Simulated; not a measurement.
# Ga5SbN6: results and run times by method

The system is a crystal of composition Ga5SbN6. A relaxation of cell and atoms at the r²SCAN level (12 atoms, 6×6×6 k mesh) took 8.6 min, on 2 threads of an Arm Neoverse V2. Every run below took under ten minutes.

Starting cell: 12 atoms, space group P31m, edges of 5.195, 5.765 and 5.765 Å, angles of 120°, 90° and 90°, 12.46 Å³ per atom. Relaxation of cell and atoms, run with an electronic-structure code. Settings: plane waves to 500 eV with PAW; a 6×6×6 k mesh; no spin polarisation. r²SCAN took 8.6 min on 2 threads of an Arm Neoverse V2. Result: relaxed volume 12.46 Å³/atom, gap 2.07 eV.

Starting cell: 12 atoms, space group P31m, edges of 5.255, 5.820 and 5.820 Å, angles of 120°, 90° and 90°, 12.85 Å³ per atom. Relaxation of cell and atoms, computed with an electronic-structure code. Further output: fields on a grid. Settings: plane waves to 420 eV with PAW; a 6×6×6 k mesh; no spin polarisation. PBE took 2.3 min on 2 threads of an Intel Xeon 6975P-C (Granite Rapids). Result: relaxed volume 12.89 Å³/atom, gap 1.61 eV.

The r²SCAN run was launched with `dft run input.yaml --threads 2 --pin off --max-ram 5120MiB --backend cpu --events-out ev --progress --plain --runs-dir out`.

Times are wall-clock times, each measured once on a shared host, where other jobs can slow it. The program was a development build of December 2026, and later builds may differ in speed. Gaps are read on the k mesh, which can miss the band edges. Results belong to these settings; their convergence is not shown here.
